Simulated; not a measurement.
What LDA and CCSD(T) cost for CH6BSb

CH6BSb (SMILES [BH2][SbH][CH3]) has 9 atoms, and is taken here as neutral and with spin multiplicity 1. A run at the CCSD(T)/def2-TZVPP level (196 basis functions) took 27 s, on 2 threads of an Intel Xeon 6975P-C (Granite Rapids). Every run below took under a minute.

Neighbour distances include: C–Sb 2.16 Å, B–Sb 2.20 Å, Sb–H 1.70 Å, C–H 1.09 Å. Single points, computed with an electronic-structure code. Settings: core potential. Each one ran with 2 threads of an Intel Xeon 6975P-C (Granite Rapids).

Method      Basis                       Energy (hartree)  Correlation energy (hartree)  HOMO–LUMO gap (eV)  Dipole (D)  Wall time  Notes
LDA         def2-TZVPP (196 functions)  −305.71953        –                             2.64                –           0.75 s
revPBE-D4   def2-TZVPP (196 functions)  −306.84044        –                             2.78                –           1.2 s
B97M-V      def2-TZVPP (196 functions)  −306.80593        –                             3.11                –           4.3 s
r²SCAN-D4   def2-TZVPP (196 functions)  −306.84387        –                             3.22                0.90        2.4 s      also forces
HSE06-D4    def2-TZVPP (196 functions)  −306.70805        –                             3.80                –           1.7 s
PBE0-D4     def2-TZVPP (196 functions)  −306.71521        –                             4.57                –           1.7 s
r²SCANh-D4  def2-TZVPP (196 functions)  −306.82997        –                             3.89                –           2.3 s
B2PLYP      def2-TZVPP (196 functions)  −306.51565        –                             –                   –           3.3 s      6 frozen orbitals
MP2         def2-QZVPP (376 functions)  −306.18944        −0.89753                      –                   –           12 s       6 frozen orbitals
RPA@PBE     def2-TZVPP (196 functions)  −306.27731        −1.02897                      –                   –           3.6 s      6 frozen orbitals
CCSD(T)     def2-TZVPP (196 functions)  −305.97803        −0.69124                      –                   –           27 s       6 frozen orbitals

With matching settings and hardware, B2PLYP/def2-TZVPP took about 2.6 times as long as revPBE-D4/def2-TZVPP, RPA@PBE/def2-TZVPP about 2.9 times and CCSD(T)/def2-TZVPP about 21 times. No ratio to revPBE-D4/def2-TZVPP is drawn for r²SCAN-D4/def2-TZVPP or MP2/def2-QZVPP, since the runs differ in settings.

The CCSD(T)/def2-TZVPP run was launched with:
    dft run in.yaml --threads 2 --pin off --events-out ev --progress --plain --max-ram 4352MiB

Each time is the wall time of a single run on a shared host, where other jobs can slow it. The program was a development build of December 2026, and later builds may differ in speed. Unless noted, its times include a search for a lower state from other starts. The results hold for the settings shown, and need not be converged.
